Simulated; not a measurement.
How long does CCSD(T) take for Hg3S2?

Hg3S2 has 5 atoms, and is taken here with a charge of +1 and with spin multiplicity 2. A run at the CCSD(T)/def2-SVP level (132 basis functions) needed 5.3 min, on 4 threads of an Arm Neoverse V2, building on an earlier run. Every run below took under ten minutes.

Neighbour distances: Hg–Hg 3.09 Å, Hg–S 2.92 Å, S–S 1.93 Å. No bond of normal length joins Hg2S2 and Hg, which come within 3.00 Å. Single points, computed with an electronic-structure code. Settings: unrestricted; no search from other starts; core potential; started from an earlier run. Each one ran with 4 threads of an Arm Neoverse V2.

Method     Basis                      Energy (hartree)  Correlation energy (hartree)  Wall time  Notes
PBE-D4     def2-TZVP (203 functions)  −1256.48188       –                             6.5 s      also forces
r²SCAN-D4  def2-TZVP (203 functions)  −1256.83760       –                             15 s
HSE06-D4   def2-TZVP (203 functions)  −1256.38702       –                             13 s
PBE0-D4    def2-TZVP (203 functions)  −1256.40080       –                             14 s
ωB97M-V    def2-TZVP (203 functions)  −1256.35792       –                             1.7 min
MP2        def2-TZVP (203 functions)  −1254.09567       −1.63601                      10 s       10 frozen orbitals
CCSD(T)    def2-SVP (132 functions)   −1253.49625       −1.33263                      5.3 min    10 frozen orbitals

No ratio to PBE-D4/def2-TZVP is drawn for the higher levels, since the runs differ in settings. ⟨S²⟩ of the unrestricted determinant reaches 1.65, against 0.75 for a pure spin state. The T1 diagnostic reaches 0.046, so coupled cluster is less dependable here than usual.

The CCSD(T)/def2-SVP run was launched with:
    dft run in.yaml --threads 4 --pin off --events-out ev --progress --plain --max-ram 4787MiB

Each time is the wall time of a single run on a host shared with other jobs, which makes it rough. The times of the program are those of a development build of December 2026. Results belong to these settings; their convergence is not shown here.
